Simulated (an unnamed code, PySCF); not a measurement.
C2H2BrCl at 2 levels of theory: results, times and hardware

C2H2BrCl (SMILES ClC=CBr) has 6 atoms, and is taken here as neutral and with spin multiplicity 1. A TDDFT calculation at the PBE0/def2-SVPD level (124 basis functions) needed 8.3 s in PySCF, on 1 thread of an Arm Neoverse V2.

Neighbour distances: C–Br 1.88 Å, C–Cl 1.71 Å, C–C 1.32 Å, C–H 1.08 Å. TDDFT calculation with polarisability and fields on a grid, computed with PySCF 2.14.0 (with in-house routines). Settings: def2-SVPD (124 functions); density fitting. PBE0 (6 singlets and 2 triplets) took 8.3 s on 1 thread of an Arm Neoverse V2. Result: lowest singlet excitation 5.36 eV, HOMO–LUMO gap 6.58 eV.

Neighbour distances at the start: C–Br 1.92 Å, C–Cl 1.65 Å, C–C 1.33 Å, C–H 1.05 to 1.09 Å. Geometry optimisation, run with the unnamed code. Settings: def2-SVP (88 functions), revPBE-D4, on 1 thread of an Arm Neoverse V1. Result: energy −3110.92028 hartree, dipole 1.52 D.

Times are wall-clock times, each measured once on a host shared with other jobs, which makes it rough. The results hold for the settings shown, and need not be converged.
